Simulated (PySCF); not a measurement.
# What RPA@PBE and G₀W₀@PBE0 cost for ScN2H4F

The system is ScN2H4F in a periodic box. A run at the G₀W₀@PBE0 level (8 atoms, 1×1×1 k mesh) took 46 s in PySCF, on 2 threads of an Intel Xeon Platinum 8488C (Sapphire Rapids), building on an earlier run. Every run below took under a minute.

Cell: 8 atoms, edges of 14.000, 14.000 and 11.000 Å, angles of 90°. Single points, run with PySCF 2.14.0. Settings: Gaussian basis 6-31g* (all-electron); a 1×1×1 k mesh; no spin polarisation; integrals read from an earlier run. Each run used 2 threads of an Intel Xeon Platinum 8488C (Sapphire Rapids).

| Method | Gap (eV) | Correlation energy (eV/atom) | Wall time | Notes |
| --- | --- | --- | --- | --- |
| RPA@PBE | – | −3.912 | 51 s | 8 frozen bands; time includes a second solve with a finite-size correction |
| G₀W₀@PBE0 | 9.09 | – | 46 s | 8 frozen bands |

No cost ratio is given, because of a start from an earlier run. The 9.09 eV of G₀W₀@PBE0 is a quasiparticle gap; its starting point has 5.51 eV.

The G₀W₀@PBE0 run was launched with `OMP_NUM_THREADS=2 python -u run.py > log`.

Each time is the wall time of a single run on a shared host, where other jobs can slow it. Gaps lie between the cell's highest filled and lowest empty level on the k mesh. The results hold for the settings shown, and need not be converged.
